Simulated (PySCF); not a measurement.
# C5H7O: results and run times by method

C5H7O (SMILES O=C1C[CH-]CC1) has 13 atoms, and is taken here with a charge of −1 and with spin multiplicity 1. A run at the PBE0-D3(BJ)/ma-def2-TZVP level (252 basis functions) finished in 20 s in PySCF, on 1 thread of an Intel Xeon Platinum 8375C (Ice Lake).

Neighbour distances: C–O 1.23 Å, C–C 1.50 to 1.54 Å, C–H 1.10 to 1.12 Å. Single points, run with PySCF 2.14.0 (with in-house routines). Settings: ma-def2-TZVP (252 functions); density fitting. Hardware for each run: 1 thread of an Intel Xeon Platinum 8375C (Ice Lake).
- BLYP-D3(BJ): 54 s; energy −269.93680 hartree, HOMO–LUMO gap 1.20 eV
- OPBE: 48 s; energy −269.90627 hartree, HOMO–LUMO gap 1.12 eV
- BHandHLYP: 19 s; energy −269.84580 hartree, HOMO–LUMO gap 3.59 eV
- PBE0-D3(BJ): 20 s; energy −269.71164 hartree, HOMO–LUMO gap 2.50 eV

At the same numerical settings on the same kind of machine, PBE0-D3(BJ) took about 0.38 times as long as BLYP-D3(BJ). A ratio under one can come from fewer iterations or a quieter host. The highest filled level lies above zero in at least one run, where the extra charge is then held only by the finite basis.

Each time is the wall time of a single run on a host shared with other jobs, which makes it rough. Results belong to these settings; their convergence is not shown here.
